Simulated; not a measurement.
# The cost of calculations on C2H4CuN

C2H4CuN has 8 atoms, and is taken here with a charge of +1 and with spin multiplicity 2. A run at the PBE0-D4/def2-TZVP level (162 basis functions) took 2.7 s, on 4 threads of an Arm Neoverse V2, building on an earlier run.

Neighbour distances include: Cu–N 1.89 Å, C–N 1.16 Å, C–C 1.45 Å, Cu–H 1.50 Å. Single points, computed with an electronic-structure code. Settings: def2-TZVP (162 functions); unrestricted; no search from other starts; started from an earlier run. Hardware for each run: 4 threads of an Arm Neoverse V2.
- PBE-D4: 1.8 s; energy −1773.23755 hartree
- r²SCAN-D4: 3.7 s; energy −1773.55757 hartree
- PBE0-D4: 2.7 s; energy −1773.24140 hartree

No ratio to PBE-D4 is drawn for r²SCAN-D4 or PBE0-D4, because of a start from an earlier run.

The PBE0-D4 run was launched with `dft run in.yaml --threads 4 --pin off --events-out ev --progress --plain --max-ram 3916MiB`.

Each time is the wall time of a single run on a host shared with other jobs, which makes it rough. The program was a development build of December 2026, and later builds may differ in speed. Results belong to these settings; their convergence is not shown here.
